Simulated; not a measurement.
# C3HBrFNS at 3 levels of theory: results, times and hardware

C3HBrFNS (SMILES Fc1csc(Br)n1) has 8 atoms, and is taken here as neutral and with spin multiplicity 1. A run at the CCSD(T)/def2-SVP level (125 basis functions) finished in 41 s, on 2 threads of an Arm Neoverse V1. Every run below took under a minute.

Neighbour distances include: C–Br 1.87 Å, C–S 1.73 to 1.74 Å, C–F 1.32 Å, C–N 1.30 to 1.35 Å. Single points, run with an electronic-structure code. Hardware for each run: 2 threads of an Arm Neoverse V1.
- MP2 (def2-TZVPP, 259 functions; 19 frozen orbitals): 15 s; energy −3239.46005 hartree, correlation energy −1.35752 hartree
- CCSD(T) (def2-SVP, 125 functions; 19 frozen orbitals): 41 s; energy −3238.47432 hartree, correlation energy −1.14956 hartree

No cost ratio is given, since the runs differ in settings.

Another geometry was used too. Neighbour distances include: C–Br 1.85 Å, C–S 1.72 to 1.75 Å, C–F 1.32 Å, C–N 1.28 to 1.35 Å. Single point, run with an electronic-structure code. Settings: def2-SVP (125 functions); no search from other starts. r²SCAN-D4 took 3.9 s on 2 threads of an Arm Neoverse V1. Result: energy −3241.03676 hartree, HOMO–LUMO gap 4.22 eV.

The CCSD(T)/def2-SVP run was launched with `dft run input.yaml --threads 2 --pin off --max-ram 5220MiB --events-out events.jsonl --progress --plain --runs-dir runs`.

Times are wall-clock times, each measured once on a shared host, where other jobs can slow it. The program was a development build of December 2026, and later builds may differ in speed. Unless noted, its times include a search for a lower state from other starts. The results hold for the settings shown, and need not be converged.
